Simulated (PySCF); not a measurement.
# How long does B3LYP take for C2H9F3Si3?

C2H9F3Si3 (SMILES FC(F)(F)[SiH2]C([SiH3])[SiH3]) has 17 atoms, and is taken here as neutral and with spin multiplicity 1. An NMR calculation at the B3LYP/pcSseg-1 level (202 basis functions) needed 58 s in PySCF, on 1 thread of an Arm Neoverse N1. Every run below took under five minutes.

Neighbour distances: Si–C 1.87 to 1.93 Å, C–F 1.34 to 1.35 Å, Si–H 1.49 to 1.50 Å, C–H 1.11 Å. NMR calculations, run with PySCF 2.14.0 (with in-house routines). Settings: pcSseg-1 (202 functions); density fitting. Each one ran with 1 thread of an Arm Neoverse N1.
- B3LYP: 58 s; mean C shielding 122.4 ppm, mean H shielding 27.86 ppm, HOMO–LUMO gap 8.44 eV
- PBE0 (continuum solvent, cyclohexane): 60 s; mean C shielding 129.6 ppm, mean H shielding 27.63 ppm, HOMO–LUMO gap 8.85 eV

No ratio is drawn from the two times, since the runs differ in settings.

Times are wall-clock times, each measured once on a shared host, where other jobs can slow it. The results hold for the settings shown, and need not be converged.
